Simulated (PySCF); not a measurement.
Timings for C7H14Si: KT3 and PBE0

C7H14Si (SMILES C=C1CCCCC1[SiH3]) has 22 atoms, and is taken here as neutral and with spin multiplicity 1. A run at the PBE0/def2-SVP level (186 basis functions) needed 14 s in PySCF, on 1 thread of an Arm Neoverse V2. Every run below took under a minute.

Neighbour distances: Si–C 1.91 Å, C–C 1.32 to 1.54 Å, Si–H 1.46 to 1.47 Å, C–H 1.08 to 1.10 Å. Single point, computed with PySCF 2.14.0 (with in-house routines). Settings: def2-SVP (186 functions); density fitting; continuum solvent, chloroform. PBE0 took 14 s on 1 thread of an Arm Neoverse V2. Result: energy −563.90186 hartree, HOMO–LUMO gap 7.67 eV, dipole 1.37 D.

The geometry is the same as above. NMR calculation, run with PySCF 2.14.0 (with in-house routines). Settings: pcSseg-1 (213 functions); density fitting; continuum solvent, chloroform. KT3 took 27 s on 1 thread of an Arm Neoverse V2. Result: mean C shielding 122.1 ppm, mean H shielding 29.05 ppm, HOMO–LUMO gap 5.50 eV.

Times are wall-clock times, each measured once on a host shared with other jobs, which makes it rough. The results hold for the settings shown, and need not be converged.
